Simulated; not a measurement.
# How long does CCSD(T) take for LiAlSiH4?

LiAlSiH4 has 7 atoms, and is taken here as neutral and with spin multiplicity 1. A run at the CCSD(T)/def2-TZVPP level (159 basis functions) finished in 14 s, on 2 threads of an Arm Neoverse V1. Every run below took under a minute.

Neighbour distances include: Al–Si 2.49 Å, Li–Al 2.46 Å, Si–H 1.50 Å, Al–H 1.79 Å. Single points, computed with an electronic-structure code. Settings: def2-TZVPP (159 functions). Each one ran with 2 threads of an Arm Neoverse V1.
- PBE-D4: 1.9 s; energy −541.50345 hartree
- r²SCAN-D4: 3.7 s; energy −541.75355 hartree
- B3LYP-D4: 2.8 s; energy −541.88285 hartree
- PBE0-D4: 2.5 s; energy −541.56139 hartree, HOMO–LUMO gap 3.00 eV
- ωB97M-V: 9.5 s; energy −541.75337 hartree
- CCSD(T) (10 frozen orbitals): 14 s; energy −540.91127 hartree, correlation energy −0.31136 hartree

At the same numerical settings on the same kind of machine, r²SCAN-D4 took about 2.0 times as long as PBE-D4, ωB97M-V about 5.1 times and CCSD(T) about 7.5 times.

The CCSD(T) run was launched with `dft run in.yaml --threads 2 --pin off --events-out ev --progress --plain --max-ram 4352MiB`.

Each time is the wall time of a single run on a shared host, where other jobs can slow it. The times of the program are those of a development build of December 2026. Unless noted, its times include a search for a lower state from other starts. The results hold for the settings shown, and need not be converged.
